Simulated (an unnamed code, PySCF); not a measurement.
# How long does CCSD(T) take for C7H9N?

C7H9N (SMILES Cc1cccc(C)n1) has 17 atoms, and is taken here as neutral and with spin multiplicity 1. A run at the CCSD(T)/def2-TZVPP level (374 basis functions) finished in 23 s in the unnamed code, on one NVIDIA H100 GPU and 2 threads of an AMD EPYC 7R13 (Zen 3).

Neighbour distances: C–N 1.33 Å, C–C 1.38 to 1.50 Å, C–H 1.08 to 1.09 Å. Single points, computed with the unnamed code. Each one ran with one NVIDIA H100 GPU and 2 threads of an AMD EPYC 7R13 (Zen 3).

| Method | Basis | Energy (hartree) | Correlation energy (hartree) | HOMO–LUMO gap (eV) | Dipole (D) | Wall time | Notes |
| --- | --- | --- | --- | --- | --- | --- | --- |
| LDA | def2-TZVPP (374 functions) | −324.07268 | – | 4.12 | – | 6.0 s |  |
| BLYP-D4 | def2-TZVPP (374 functions) | −326.93208 | – | 4.28 | – | 8.0 s |  |
| B97M-V | def2-TZVPP (374 functions) | −327.05165 | – | 4.99 | – | 6.5 s |  |
| r²SCAN-D4 | def2-TZVPP (374 functions) | −326.85377 | – | 4.72 | 1.47 | 8.0 s | also forces |
| BHLYP-D4 | def2-TZVPP (374 functions) | −326.85717 | – | 8.37 | – | 4.3 s |  |
| HSE06-D4 | def2-TZVPP (374 functions) | −326.64249 | – | 5.75 | – | 4.3 s |  |
| PBE0-D4 | def2-TZVPP (374 functions) | −326.66218 | – | 6.52 | – | 6.0 s |  |
| B2PLYP | def2-TZVPP (374 functions) | −326.75273 | – | – | – | 6.0 s | 8 frozen orbitals |
| MP2 | def2-QZVPP (726 functions) | −326.32252 | −1.41546 | – | – | 11 s | 8 frozen orbitals |
| RPA@PBE | def2-TZVPP (374 functions) | −326.94955 | −2.12767 | – | – | 8.0 s | 8 frozen orbitals |
| CCSD(T) | def2-TZVPP (374 functions) | −326.32945 | −1.43635 | – | – | 23 s | 8 frozen orbitals |

No ratio to LDA/def2-TZVPP is drawn for the higher levels, because of different settings or a GPU on a shared host.

Neighbour distances: C–N 1.33 Å, C–C 1.38 to 1.50 Å, C–H 1.08 to 1.09 Å. NMR calculations, computed with PySCF 2.14.0 (with in-house routines). Settings: pcSseg-2 (414 functions); density fitting. Each run used 2 threads of an Intel Xeon at 2.5 GHz.

| Method | Mean C shielding (ppm) | Mean H shielding (ppm) | HOMO–LUMO gap (eV) |
| --- | --- | --- | --- |
| KT3 | 78.4 | 27.56 | 4.49 |
| ωB97X-D | 71.3 | 27.43 | 10.01 |

The CCSD(T)/def2-TZVPP run was launched with `dft run in.yaml --threads 2 --pin off --events-out ev --progress --plain --max-ram 32768MiB --backend cuda --devices 0, --max-vram 18GiB`.

Each time is the wall time of a single run on a host shared with other jobs, which makes it rough. Other jobs may have used the GPU too. The unnamed code was a development build of December 2026, and later builds may differ in speed. Unless noted, its times include a search for a lower state from other starts. Results belong to these settings; their convergence is not shown here.
